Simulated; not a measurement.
# The cost of calculations on CH2ClF3Ge

CH2ClF3Ge has 8 atoms, and is taken here as neutral and with spin multiplicity 1. A run at the r²SCAN-D4/def2-SVP level (116 basis functions) finished in 2.6 s, on 2 threads of an Intel Xeon Platinum 8375C (Ice Lake). Every run below took under ten seconds.

Neighbour distances: Ge–F 1.83 to 1.85 Å, C–Cl 1.77 Å, C–F 1.36 Å, C–H 1.09 Å. No bond of normal length joins CH2ClF and GeF2, which come within 2.57 Å. Single points, run with an electronic-structure code. Each one ran with 2 threads of an Intel Xeon Platinum 8375C (Ice Lake).

| Method | Basis | Energy (hartree) | HOMO–LUMO gap (eV) | Wall time | Notes |
| --- | --- | --- | --- | --- | --- |
| r²SCAN-D4 | def2-SVP (116 functions) | −2875.24929 | 4.88 | 2.6 s | no search from other starts |
| HF | STO-3G (49 functions) | −2838.96748 | – | 0.77 s |  |

No ratio is drawn from the two times, since the runs differ in settings.

The r²SCAN-D4/def2-SVP run was launched with `dft run input.yaml --threads 2 --pin off --max-ram 4350MiB --events-out events.jsonl --progress --plain --runs-dir runs`.

Each time is the wall time of a single run on a host shared with other jobs, which makes it rough. The program was a development build of December 2026, and later builds may differ in speed. Unless noted, its times include a search for a lower state from other starts. The results hold for the settings shown, and need not be converged.
